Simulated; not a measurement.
# The cost of calculations on GePHO

GePHO has 4 atoms, and is taken here with a charge of +1 and with spin multiplicity 4, which need not be its ground state. A run at the CCSDT(Q)/cc-pVDZ level (64 basis functions) took 13 s, on one NVIDIA H100 GPU and 2 threads of an AMD EPYC 7R13 (Zen 3). Every run below took under a minute.

Neighbour distances: Ge–O 1.81 Å, P–O 1.63 Å, P–H 1.43 Å. Single points, run with an electronic-structure code. Settings: cc-pVDZ (64 functions); unrestricted.

| Method | Energy (hartree) | Correlation energy (hartree) | Wall time | Hardware | Notes |
| --- | --- | --- | --- | --- | --- |
| PBE | −2493.20193 | – | 6.5 s | 1 thread, AMD EPYC 7R13 (Zen 3) |  |
| r²SCAN | −2493.67200 | – | 13 s | 1 thread, AMD EPYC 7R13 (Zen 3) |  |
| HF | −2491.16929 | – | 5.5 s | 1 thread, AMD EPYC 7R13 (Zen 3) |  |
| B3LYP | −2493.80960 | – | 3.2 s | 1 thread, AMD EPYC 7R13 (Zen 3) |  |
| PBE0 | −2493.27305 | – | 3.9 s | 1 thread, AMD EPYC 7R13 (Zen 3) |  |
| ωB97M-V | −2493.58929 | – | 17 s | 1 thread, AMD EPYC 7R13 (Zen 3) |  |
| B2PLYP | −2493.13949 | – | 7.5 s | 1 thread, AMD EPYC 7R13 (Zen 3) | 20 frozen orbitals |
| RPA@PBE | −2491.67711 | −0.55941 | 9.0 s | 1 thread, AMD EPYC 7R13 (Zen 3) | 20 frozen orbitals |
| CCSD(T) | −2491.52982 | −0.36053 | 38 s | 1 thread, AMD EPYC 7R13 (Zen 3) | 20 frozen orbitals |
| CCSDT(Q) | −2491.53259 | −0.36328 | 13 s | 1 × NVIDIA H100 + 2 threads, AMD EPYC 7R13 (Zen 3) | 20 frozen orbitals |

No ratio to PBE is drawn for the higher levels, because of different hardware or searches for a lower state. CCSDT(Q) lies 2.77 millihartree below CCSD(T).

The CCSDT(Q) run was launched with `dft run in.yaml --threads 2 --pin off --events-out ev --progress --plain --max-ram 24576MiB --backend cuda --devices 0, --max-vram 18GiB`.

Each time is the wall time of a single run on a shared host, where other jobs can slow it. Other jobs may have used the GPU too. The program was a development build of December 2026, and later builds may differ in speed. Unless noted, its times include a search for a lower state from other starts. Results belong to these settings; their convergence is not shown here.
